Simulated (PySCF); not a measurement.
Timings for C3DyN3: ωB97X and CAM-B3LYP

C3DyN3 has 7 atoms, and is taken here with a charge of +1 and with spin multiplicity 1. A run at the CAM-B3LYP level (114 basis functions) finished in 9.7 s in PySCF, on 2 threads of an Intel Xeon Platinum 8488C (Sapphire Rapids), building on an earlier run. Every run below took under ten seconds.

Neighbour distances: Dy–N 2.03 Å, Dy–C 3.24 Å, C–N 1.21 Å. Single points with forces, run with PySCF 2.14.0. Settings: Dy lcecp-2-SVP with ECP54, N def2-SVP, C def2-SVP (114 functions); density fitting; 8 f electrons in the core, outside the multiplicity; started from an earlier run. Each one ran with 2 threads of an Intel Xeon Platinum 8488C (Sapphire Rapids).

Method     Energy (hartree)  HOMO–LUMO gap (eV)  Wall time
CAM-B3LYP  −321.86164        6.74                9.7 s
ωB97X      −321.94470        9.05                9.2 s

No cost ratio is given, because of a start from an earlier run.

The CAM-B3LYP run was launched with:
    OMP_NUM_THREADS=2 python run.py

Times are wall-clock times, each measured once on a host shared with other jobs, which makes it rough. The results hold for the settings shown, and need not be converged.
